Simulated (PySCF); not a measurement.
# C6H11OPS: results and run times by method

C6H11OPS (SMILES CSCP1(=O)C(C)=C1C) has 20 atoms, and is taken here as neutral and with spin multiplicity 1. An NMR calculation at the B3LYP/pcSseg-1 level (222 basis functions) needed 72 s in PySCF, on 1 thread of an Arm Neoverse N1.

Neighbour distances include: P–O 1.49 Å, C–S 1.80 Å, C–P 1.76 to 1.84 Å, C–C 1.35 to 1.48 Å. NMR calculations, run with PySCF 2.14.0 (with in-house routines). Settings: pcSseg-1 (222 functions); density fitting. Each one ran with 1 thread of an Arm Neoverse N1.

| Method | Mean C shielding (ppm) | Mean H shielding (ppm) | HOMO–LUMO gap (eV) | Wall time | Notes |
| --- | --- | --- | --- | --- | --- |
| B3LYP | 108.3 | 29.14 | 5.56 | 72 s |  |
| PBE0 | 114.7 | 28.90 | 6.31 | 72 s | continuum solvent, chloroform |

No ratio is drawn from the two times, since the runs differ in settings.

Times are wall-clock times, each measured once on a host shared with other jobs, which makes it rough. Results belong to these settings; their convergence is not shown here.
